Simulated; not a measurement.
# Hf31GaO63: results and run times by method

The system is a supercell of composition Hf31GaO63 with a charge of +1 per cell. A run at the HSE06 level (95 atoms, 1×1×1 k mesh) took 31 s, on one NVIDIA H100 GPU and 4 threads of an AMD EPYC 7R13 (Zen 3). Every run below took under a minute.

Cell: 95 atoms, edges of 10.323, 10.425 and 10.705 Å, angles of 90°, 99.7° and 90°, 11.96 Å³ per atom. Single points with forces, run with an electronic-structure code. Settings: no spin polarisation. Hardware for each run: one NVIDIA H100 GPU and 4 threads of an AMD EPYC 7R13 (Zen 3).

| Method | Basis | k mesh | Gap (eV) | Largest force (eV/Å) | Wall time |
| --- | --- | --- | --- | --- | --- |
| PBE | PAW (an earlier set), 420 eV | 1×1×1 shifted | 3.83 | 0.031 | 4.6 s |
| r²SCAN | PAW (an earlier set), 500 eV | 1×1×1 | 4.10 | 0.207 | 7.0 s |
| HSE06 | PAW (an earlier set), 420 eV | 1×1×1 | 5.16 | 0.328 | 31 s |

No ratio to PBE is drawn for r²SCAN or HSE06, since the runs differ in settings.

Each time is the wall time of a single run on a host shared with other jobs, which makes it rough. Other jobs may have used the GPU too. The times of the program are those of a development build of December 2026. Gaps lie between the cell's highest filled and lowest empty level on the k mesh. Results belong to these settings; their convergence is not shown here.
